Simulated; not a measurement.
What PBE and MP2 cost for C7H7O3S

C7H7O3S (SMILES Cc1ccc(S(=O)(=O)[O-])cc1) has 18 atoms, and is taken here with a charge of −1 and with spin multiplicity 1. A run at the MP2/def2-SVPD level (292 basis functions) finished in 15 s, on 4 threads of an Arm Neoverse V1, building on an earlier run. Every run below took under a minute.

Neighbour distances: S–O 1.50 Å, C–S 1.83 Å, C–C 1.40 to 1.51 Å, C–H 1.10 to 1.11 Å. Single points, computed with an electronic-structure code. Settings: no search from other starts. Hardware for each run: 4 threads of an Arm Neoverse V1.

Method     Basis                       Energy (hartree)  Correlation energy (hartree)  HOMO–LUMO gap (eV)  Wall time  Notes
PBE-D4     def2-SVPD (292 functions)   −893.68989        –                             3.04                6.5 s      started from an earlier run
r²SCAN-D4  def2-TZVPD (488 functions)  −894.83850        –                             3.52                23 s       started from an earlier run; also forces
HF         6-31G (117 functions)       −890.79711        –                             12.34               1.1 s
B3LYP-D4   6-31G (117 functions)       −894.51402        –                             4.97                2.7 s
PBE0-D4    def2-SVPD (292 functions)   −893.72265        –                             5.43                10 s       started from an earlier run
MP2        def2-SVPD (292 functions)   −892.48890        −1.71807                      –                   15 s       15 frozen orbitals; started from an earlier run

With matching settings and hardware, B3LYP-D4/6-31G took about 2.4 times as long as HF/6-31G. No ratio to HF/6-31G is drawn for PBE0-D4/def2-SVPD or MP2/def2-SVPD, since the runs differ in settings.

The MP2/def2-SVPD run was launched with:
    dft run in.yaml --threads 4 --pin off --events-out ev --progress --plain --max-ram 6963MiB

Times are wall-clock times, each measured once on a host shared with other jobs, which makes it rough. The program was a development build of December 2026, and later builds may differ in speed. Results belong to these settings; their convergence is not shown here.
